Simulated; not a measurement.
# Cs7VPb8Br24: results and run times by method

The system is a supercell of composition Cs7VPb8Br24. A run at the HSE06 level (40 atoms, 1×1×1 shifted k mesh) took 18 s, on one NVIDIA GB200 GPU and 8 threads of an Arm Neoverse V2. Every run below took under five minutes.

Cell: 40 atoms, edges of 11.763 Å, angles of 90°, 40.69 Å³ per atom. Single point with forces, populations and analysis of states, run with an electronic-structure code. Settings: plane waves to 420 eV with PAW; a 1×1×1 shifted k mesh; no spin polarisation; symmetry off. HSE06 took 18 s on one NVIDIA GB200 GPU and 8 threads of an Arm Neoverse V2. Result: gap 1.71 eV, largest force 0.486 eV/Å.

Starting cell: 40 atoms, edges of 11.763 Å, angles of 90°, 40.69 Å³ per atom. Its atoms' positions may differ from those above. Relaxation of the atoms, computed with an electronic-structure code. Further output: populations. Settings: plane waves to 420 eV with PAW; a 1×1×1 shifted k mesh; spin-polarised; symmetry off. PBEsol took 1.7 min on one NVIDIA GB300 GPU and 8 threads of an Arm Neoverse V2. Result: gap 0.46 eV, net moment 4.00 μB.

The HSE06 run was launched with `dft run in.yaml --threads 8 --pin off --max-ram 118750MiB --runs-dir r --events-out ev --progress --plain --backend cuda --devices 0, --max-vram 170GiB`.

Times are wall-clock times, each measured once on a host shared with other jobs, which makes it rough. Other jobs may have used the GPU too. The program was a development build of December 2026, and later builds may differ in speed. With spin, its times can include a search for a lower state. Gaps lie between the cell's highest filled and lowest empty level on the k mesh. Results belong to these settings; their convergence is not shown here.
